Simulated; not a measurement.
# Y4PtCd at 3 levels of theory: results, times and hardware

The system is a periodic cell of composition Y4PtCd. A run at the r²SCAN level (24 atoms, 4×4×4 k mesh) needed 4.8 min, on 2 threads of an Arm Neoverse N1. Every run below took under five minutes.

Cell: 24 atoms, space group F-43m, edges of 9.699 Å, angles of 60°, 26.88 Å³ per atom. Single points with forces, stress, populations and field gradients, computed with an electronic-structure code. Settings: a 4×4×4 k mesh; no spin polarisation. Each one ran with 2 threads of an Arm Neoverse N1.
- LDA (plane waves to 420 eV with PAW): 2.5 min; gap 0.01 eV, pressure −4.9 GPa, largest force 0.201 eV/Å
- PBE (plane waves to 420 eV with PAW): 2.4 min; no gap, pressure 0.4 GPa, largest force 0.066 eV/Å
- r²SCAN (plane waves to 500 eV with PAW): 4.8 min; no gap, pressure 0.0 GPa, largest force 0.029 eV/Å

No ratio to PBE is drawn for r²SCAN, since the runs differ in settings.

The r²SCAN run was launched with `dft run input.yaml --threads 2 --pin off --max-ram 5120MiB --backend cpu --events-out ev --progress --plain --runs-dir out`.

Times are wall-clock times, each measured once on a host shared with other jobs, which makes it rough. The program was a development build of December 2026, and later builds may differ in speed. Gaps are read on the k mesh, which can miss the band edges. The results hold for the settings shown, and need not be converged.
